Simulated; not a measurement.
# How long does MP2 take for CH5InO2?

CH5InO2 has 9 atoms, and is taken here with a charge of −1 and with spin multiplicity 2. A run at the MP2/def2-SVP level (93 basis functions) needed 3.9 s, on 1 thread of an Arm Neoverse V2.

Neighbour distances: In–O 2.11 to 2.13 Å, In–C 2.28 Å, O–H 0.97 Å, C–H 1.10 Å. Single points, computed with an electronic-structure code. Settings: def2-SVP (93 functions); unrestricted; core potential. Each one ran with 1 thread of an Arm Neoverse V2.

| Method | Energy (hartree) | Correlation energy (hartree) | Wall time | Notes |
| --- | --- | --- | --- | --- |
| PBE | −381.35820 | – | 3.9 s |  |
| HF | −379.57018 | – | 2.6 s |  |
| B3LYP | −381.64391 | – | 5.7 s |  |
| MP2 | −380.19407 | −0.62389 | 3.9 s | 7 frozen orbitals |

No ratio to PBE is drawn for B3LYP or MP2, because of searches for a lower state.

The MP2 run was launched with `dft run input.yaml --threads 1 --pin off --max-ram 3480MiB --events-out events.jsonl --progress --plain --runs-dir runs`.

Each time is the wall time of a single run on a shared host, where other jobs can slow it. The program was a development build of December 2026, and later builds may differ in speed. Unless noted, its times include a search for a lower state from other starts. Results belong to these settings; their convergence is not shown here.
